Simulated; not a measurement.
# Timings for C4H6ClN: LDA, CCSD(T) and more

C4H6ClN (SMILES C=C(C)N=CCl) has 12 atoms, and is taken here as neutral and with spin multiplicity 1. A run at the CCSD(T)/def2-TZVPP level (281 basis functions) finished in 5.6 min, on 4 threads of an Arm Neoverse V1. Every run below took under ten minutes.

Neighbour distances: C–Cl 1.72 Å, C–N 1.25 to 1.40 Å, C–C 1.33 to 1.49 Å, C–H 1.08 to 1.09 Å. Single points, run with an electronic-structure code. Hardware for each run: 4 threads of an Arm Neoverse V1.

| Method | Basis | Energy (hartree) | Correlation energy (hartree) | HOMO–LUMO gap (eV) | Dipole (D) | Wall time | Notes |
| --- | --- | --- | --- | --- | --- | --- | --- |
| LDA | def2-TZVPP (281 functions) | −667.66308 | – | 3.81 | – | 1.6 s |  |
| revPBE-D4 | def2-TZVPP (281 functions) | −670.93567 | – | 3.91 | – | 2.7 s |  |
| B97M-V | def2-TZVPP (281 functions) | −670.92336 | – | 4.41 | – | 12 s |  |
| r²SCAN-D4 | def2-TZVPP (281 functions) | −670.89198 | – | 4.25 | 1.81 | 6.0 s | also forces |
| CAM-B3LYP-D4 | def2-TZVPP (281 functions) | −670.95245 | – | 8.52 | – | 4.5 s |  |
| HSE06-D4 | def2-TZVPP (281 functions) | −670.62700 | – | 5.27 | – | 4.3 s |  |
| PBE0-D4 | def2-TZVPP (281 functions) | −670.64714 | – | 6.05 | – | 3.8 s |  |
| B2PLYP | def2-TZVPP (281 functions) | −670.72998 | – | – | – | 8.0 s | 10 frozen orbitals |
| MP2 | def2-QZVPP (535 functions) | −670.10394 | −1.11597 | – | – | 42 s | 10 frozen orbitals |
| RPA@PBE | def2-TZVPP (281 functions) | −670.59003 | −1.68877 | – | – | 7.0 s | 10 frozen orbitals |
| CCSD(T) | def2-TZVPP (281 functions) | −670.10419 | −1.13832 | – | – | 5.6 min | 10 frozen orbitals |

With matching settings and hardware, B2PLYP/def2-TZVPP took about 4.9 times as long as LDA/def2-TZVPP, RPA@PBE/def2-TZVPP about 4.2 times and CCSD(T)/def2-TZVPP about 200 times. No ratio to LDA/def2-TZVPP is drawn for r²SCAN-D4/def2-TZVPP or MP2/def2-QZVPP, since the runs differ in settings.

The CCSD(T)/def2-TZVPP run was launched with `dft run in.yaml --threads 4 --pin off --events-out ev --progress --plain --max-ram 10444MiB`.

Each time is the wall time of a single run on a shared host, where other jobs can slow it. The program was a development build of December 2026, and later builds may differ in speed. Unless noted, its times include a search for a lower state from other starts. Results belong to these settings; their convergence is not shown here.
